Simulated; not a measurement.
# The cost of calculations on C3H2N

C3H2N (SMILES [C-]#CC=N) has 6 atoms, and is taken here with a charge of −1 and with spin multiplicity 1. A run at the r²SCAN-D4/def2-SVPD level (96 basis functions) took 2.5 s, on 1 thread of an Intel Xeon at 2.5 GHz (Skylake/Cascade Lake). Every run below took under ten seconds.

Neighbour distances: C–N 1.29 Å, C–C 1.25 to 1.39 Å, N–H 1.03 Å, C–H 1.13 Å. Single points, run with an electronic-structure code. Each run used 1 thread of an Intel Xeon at 2.5 GHz (Skylake/Cascade Lake).
- r²SCAN-D4 (def2-SVPD, 96 functions; no search from other starts): 2.5 s; energy −169.95657 hartree
- HF (STO-3G, 22 functions): 0.27 s; energy −166.78825 hartree

No cost ratio is given, since the runs differ in settings.

The r²SCAN-D4/def2-SVPD run was launched with `dft run input.yaml --threads 1 --pin off --max-ram 2610MiB --events-out events.jsonl --progress --plain --runs-dir runs`.

Each time is the wall time of a single run on a shared host, where other jobs can slow it. The program was a development build of December 2026, and later builds may differ in speed. Unless noted, its times include a search for a lower state from other starts. Results belong to these settings; their convergence is not shown here.
